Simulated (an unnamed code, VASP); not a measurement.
# Ge: results and run times by method

The system is a periodic cell of composition Ge.

Starting cell: 2 atoms, edges of 2.991, 2.991 and 4.728 Å, angles of 90°, 90° and 120.3°, 18.25 Å³ per atom. Relaxations of cell and atoms, run with the unnamed code. Settings: no spin polarisation.

| Method | Basis | k mesh | Relaxed volume (Å³/atom) | Gap (eV) | Wall time | Hardware | Notes |
| --- | --- | --- | --- | --- | --- | --- | --- |
| PBE | PAW, 420 eV | 10×10×6 | 19.29 | none | 15 s | 2 threads, Arm Neoverse V2 |  |
| r²SCAN | PAW, 500 eV | 10×10×6 | 18.65 | none | 87 s | 2 threads, Arm Neoverse V2 |  |
| HF | PAW, 420 eV | 5×5×3 | 20.84 | none | 2.0 min | 1 × NVIDIA H100 + 2 threads, AMD EPYC 7R13 (Zen 3) | also fields on a grid |
| B3LYP | PAW, 420 eV | 5×5×3 | 20.67 | none | 3.3 min | 2 threads, Arm Neoverse V1 |  |
| HSE06 | PAW, 420 eV | 5×5×3 | 18.59 | none | 2.6 min | 1 × NVIDIA H100 + 2 threads, AMD EPYC 7R13 (Zen 3) |  |
| PBEsol0 | PAW, 420 eV | 5×5×3 | 18.14 | none | 2.3 min | 1 × NVIDIA H100 + 2 threads, AMD EPYC 7R13 (Zen 3) | also fields on a grid |

No ratio to PBE is drawn for the higher levels, since the runs differ in hardware or settings.

Another cell: 4 atoms, space group P6_3mc, edges of 4.050, 4.050 and 10.993 Å, angles of 90°, 90° and 120°, 39.05 Å³ per atom. Single points, run with VASP 6.6.1. Settings: no spin polarisation.

| Method | Basis | k mesh | Gap (eV) | Pressure (GPa) | Largest force (eV/Å) | Notes |
| --- | --- | --- | --- | --- | --- | --- |
| PBE-D3(BJ) | PAW (Ge_d), 520 eV | 6×6×2 | none | −1.1 | 0.004 | also forces and stress |
| r²SCAN | PAW (Ge_d), 520 eV | 6×6×2 | none | −1.8 | 0.232 | also forces and stress |
| G₀W₀@PBEsol | PAW (Ge_d_GW), 500 eV | 4×4×1 | 1.40 | – | – | 448 bands; screening to 120 eV; PRECFOCK = Fast |
| evGW₀@PBEsol | PAW (Ge_d_GW), 500 eV | 4×4×1 | 1.46 | – | – | 448 bands; screening to 120 eV; 4 iterations; PRECFOCK = Fast |

The 1.40 eV of G₀W₀@PBEsol is a quasiparticle gap; its starting point has 0.78 eV.

Each step of the G₀W₀@PBEsol run was launched with `mpirun -np 4 vasp_std > vasp.out`.

Times are wall-clock times, each measured once on a shared host, where other jobs can slow it. Other jobs may have used the GPU too. The times of the unnamed code are those of a development build of December 2026. Gaps are read on the k mesh, which can miss the band edges. The 5×5×3 mesh is coarse, and a denser one would cost more. Results belong to these settings; their convergence is not shown here.
